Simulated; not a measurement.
How long does r²SCAN take for GaSnGeH3O?

GaSnGeH3O has 7 atoms, and is taken here as neutral and with spin multiplicity 1. A run at the r²SCAN-D4/def2-SVP level (119 basis functions) needed 2.9 s, on 2 threads of an Arm Neoverse V1.

Neighbour distances include: Ga–Sn 2.70 Å, Sn–O 2.17 Å, Ge–O 1.65 Å, Sn–H 1.82 Å. No bond of normal length joins GaSnGeH2O and H, which come within 2.01 Å. Single points, run with an electronic-structure code. Each one ran with 2 threads of an Arm Neoverse V1.

Method     Basis                     Energy (hartree)  Wall time  Notes
r²SCAN-D4  def2-SVP (119 functions)  −4292.62968       2.9 s      no search from other starts; core potential
HF         STO-3G (71 functions)     −9991.37662       6.0 s

No cost ratio is given, since the runs differ in settings.

The r²SCAN-D4/def2-SVP run was launched with:
    dft run input.yaml --threads 2 --pin off --max-ram 4350MiB --events-out events.jsonl --progress --plain --runs-dir runs

Times are wall-clock times, each measured once on a shared host, where other jobs can slow it. The times of the program are those of a development build of December 2026. Unless noted, its times include a search for a lower state from other starts. The results hold for the settings shown, and need not be converged.
